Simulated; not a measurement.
# Timings for C3H5Br: HF and r²SCAN

C3H5Br (SMILES Br.C#CC) has 9 atoms, and is taken here as neutral and with spin multiplicity 1. A run at the r²SCAN-D4/def2-SVP level (99 basis functions) finished in 7.2 s, on 1 thread of an AMD EPYC (Zen 3). Every run below took under ten seconds.

Neighbour distances: C–C 1.20 to 1.44 Å, Br–H 1.42 Å, C–H 1.05 to 1.09 Å. No bond of normal length joins C3H4 and HBr, which come within 2.23 Å. Single points, computed with an electronic-structure code. Each one ran with 1 thread of an AMD EPYC (Zen 3).
- r²SCAN-D4 (def2-SVP, 99 functions; no search from other starts): 7.2 s; energy −2690.92821 hartree
- HF (STO-3G, 38 functions): 1.1 s; energy −2659.67217 hartree

No ratio is drawn from the two times, since the runs differ in settings. A busy host probably lengthened the run of r²SCAN-D4/def2-SVP.

The r²SCAN-D4/def2-SVP run was launched with `dft run input.yaml --threads 1 --pin off --max-ram 2610MiB --events-out events.jsonl --progress --plain --runs-dir runs`.

Each time is the wall time of a single run on a host shared with other jobs, which makes it rough. The program was a development build of December 2026, and later builds may differ in speed. Unless noted, its times include a search for a lower state from other starts. The results hold for the settings shown, and need not be converged.
